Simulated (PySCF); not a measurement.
# How long does PBE0 take for C7H6FNO?

C7H6FNO (SMILES O=CNC1=CC2C=C(F)C12) has 16 atoms, and is taken here as neutral and with spin multiplicity 1. An NMR calculation at the PBE0/pcSseg-1 level (200 basis functions) took 33 s in PySCF, on 1 thread of an Arm Neoverse V1. Every run below took under a minute.

Neighbour distances include: C–F 1.34 Å, C–O 1.20 Å, C–N 1.36 to 1.38 Å, C–C 1.33 to 1.56 Å. NMR calculations, run with PySCF 2.14.0 (with in-house routines). Settings: density fitting. Each one ran with 1 thread of an Arm Neoverse V1.
- BHandHLYP (6-311G**, 216 functions; also fields on a grid): 41 s; mean C shielding 71.5 ppm, mean H shielding 26.66 ppm, HOMO–LUMO gap 8.00 eV
- PBE0 (pcSseg-1, 200 functions; also field gradients): 33 s; mean C shielding 68.8 ppm, mean H shielding 26.01 ppm, HOMO–LUMO gap 5.93 eV

No cost ratio is given, since the runs differ in settings.

Each time is the wall time of a single run on a host shared with other jobs, which makes it rough. Results belong to these settings; their convergence is not shown here.
